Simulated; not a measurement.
# The cost of calculations on C4H8K

C4H8K has 13 atoms, and is taken here with a charge of +1 and with spin multiplicity 1. A run at the CCSD(T)/def2-SVP level (120 basis functions) finished in 17 s, on 2 threads of an Arm Neoverse V1.

Neighbour distances: K–C 3.17 to 3.20 Å, C–C 1.34 to 1.52 Å, K–H 2.88 Å, C–H 1.09 to 1.10 Å. Single points, computed with an electronic-structure code. Hardware for each run: 2 threads of an Arm Neoverse V1.

| Method | Basis | Energy (hartree) | Correlation energy (hartree) | Wall time | Notes |
| --- | --- | --- | --- | --- | --- |
| MP2 | def2-TZVPP (269 functions) | −756.02529 | −0.83721 | 8.1 s | 9 frozen orbitals |
| CCSD(T) | def2-SVP (120 functions) | −755.62655 | −0.68445 | 17 s | 9 frozen orbitals |

No cost ratio is given, since the runs differ in settings.

The CCSD(T)/def2-SVP run was launched with `dft run input.yaml --threads 2 --pin off --max-ram 4350MiB --events-out events.jsonl --progress --plain --runs-dir runs`.

Each time is the wall time of a single run on a shared host, where other jobs can slow it. The times of the program are those of a development build of December 2026. Unless noted, its times include a search for a lower state from other starts. The results hold for the settings shown, and need not be converged.
